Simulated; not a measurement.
# C4H2Mg: results and run times by method

C4H2Mg has 7 atoms, and is taken here as neutral and with spin multiplicity 1. A run at the r²SCAN-D4/def2-SVP level (84 basis functions) finished in 2.4 s, on 1 thread of an Intel Xeon 6975P-C (Granite Rapids). Every run below took under ten seconds.

Neighbour distances: Mg–C 2.12 to 2.52 Å, C–C 1.25 to 1.41 Å, C–H 1.09 Å. Single points, run with an electronic-structure code. Each run used 1 thread of an Intel Xeon 6975P-C (Granite Rapids).
- r²SCAN-D4 (def2-SVP, 84 functions; no search from other starts): 2.4 s; energy −353.23746 hartree
- HF (STO-3G, 31 functions): 0.24 s; energy −347.68003 hartree

No cost ratio is given, since the runs differ in settings.

The r²SCAN-D4/def2-SVP run was launched with `dft run input.yaml --threads 1 --pin off --max-ram 2610MiB --events-out events.jsonl --progress --plain --runs-dir runs`.

Each time is the wall time of a single run on a shared host, where other jobs can slow it. The program was a development build of December 2026, and later builds may differ in speed. Unless noted, its times include a search for a lower state from other starts. Results belong to these settings; their convergence is not shown here.
